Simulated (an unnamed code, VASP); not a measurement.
# P: results and run times by method

The system is a crystal of composition P. A run at the G₀W₀@PBEsol level (4 atoms, 6×1×4 k mesh) finished in 69 s in the unnamed code, on one NVIDIA H100 GPU and 2 threads of an AMD EPYC 7R13 (Zen 3).

Cell: 4 atoms, space group Pmna, edges of 3.284, 34.857 and 4.632 Å, angles of 90°, 132.55 Å³ per atom. Single points, computed with the unnamed code. Settings: no spin polarisation.

| Method | Basis | k mesh | Gap (eV) | Pressure (GPa) | Largest force (eV/Å) | Wall time | Hardware | Notes |
| --- | --- | --- | --- | --- | --- | --- | --- | --- |
| PBE | PAW, 420 eV | 6×1×4 | 0.92 | 0.3 | 0.362 | 3.3 s | 1 thread, Intel Xeon 6975P-C (Granite Rapids) | also forces and stress |
| r²SCAN | PAW, 500 eV | 6×1×4 | 1.10 | 0.1 | 0.107 | 11 s | 1 thread, Intel Xeon 6975P-C (Granite Rapids) | also forces and stress |
| HSE06 | PAW, 420 eV | 6×2×4 | 1.60 | – | 0.143 | 1.9 min | 1 × NVIDIA H100 + 2 threads, AMD EPYC 7R13 (Zen 3) | also forces, stress and bands on a path |
| PBE0 | PAW, 600 eV | 6×1×4 | 2.29 | – | 0.140 | 18 min | 4 threads, AMD EPYC (Zen 3) | also forces |
| G₀W₀@PBEsol | PAW, 420 eV | 6×1×4 | 1.70 | – | – | 69 s | 1 × NVIDIA H100 + 2 threads, AMD EPYC 7R13 (Zen 3) | 1582 empty bands; screening to 120 eV; contour deformation |

No ratio to PBE is drawn for the higher levels, since the runs differ in hardware or settings. The 1.70 eV of G₀W₀@PBEsol is a quasiparticle gap; its starting point has 0.88 eV.

The cell is the same as above. Single points with forces and stress, run with VASP 6.6.1. Settings: plane waves to 520 eV with PAW (P); a 6×1×4 k mesh; no spin polarisation.

| Method | Gap (eV) | Largest force (eV/Å) | Hardware | Notes |
| --- | --- | --- | --- | --- |
| PBE | 0.94 | 0.315 | 1 MPI rank, Intel Xeon 6975P-C (Granite Rapids) |  |
| r²SCAN | 1.13 | 0.025 | 1 MPI rank, Intel Xeon 6975P-C (Granite Rapids) |  |
| PBE0 | 2.38 | 0.144 | 4 MPI ranks, AMD EPYC 9R45 (Zen 5) | PRECFOCK = Fast; also bands on a path |

From PBE to PBE0 the gap goes from 0.94 to 2.38 eV.

The starting cell is the same as above. Relaxations of cell and atoms, run with the unnamed code. Further output: fields on a grid. Settings: no spin polarisation.

| Method | Basis | k mesh | Relaxed volume (Å³/atom) | Gap (eV) | Wall time | Hardware |
| --- | --- | --- | --- | --- | --- | --- |
| PBE-D3(BJ) | PAW, 420 eV | 8×2×6 | 127.72 | 0.74 | 48 s | 2 threads, Arm Neoverse V2 |
| r²SCAN | PAW, 500 eV | 8×1×6 | 132.94 | 1.10 | 82 s | 1 thread, Intel Xeon 6975P-C (Granite Rapids) |

No cost ratio is given, since the runs differ in hardware and settings.

The r²SCAN (unnamed code, relaxation) run was launched with `dft run input.yaml --threads 1 --pin off --max-ram 2560MiB --backend cpu --events-out ev --progress --plain --runs-dir out`.

Each time is the wall time of a single run on a shared host, where other jobs can slow it. Other jobs may have used the GPU too. The times of the unnamed code are those of a development build of December 2026. Gaps are read on the k mesh, which can miss the band edges. Results belong to these settings; their convergence is not shown here.
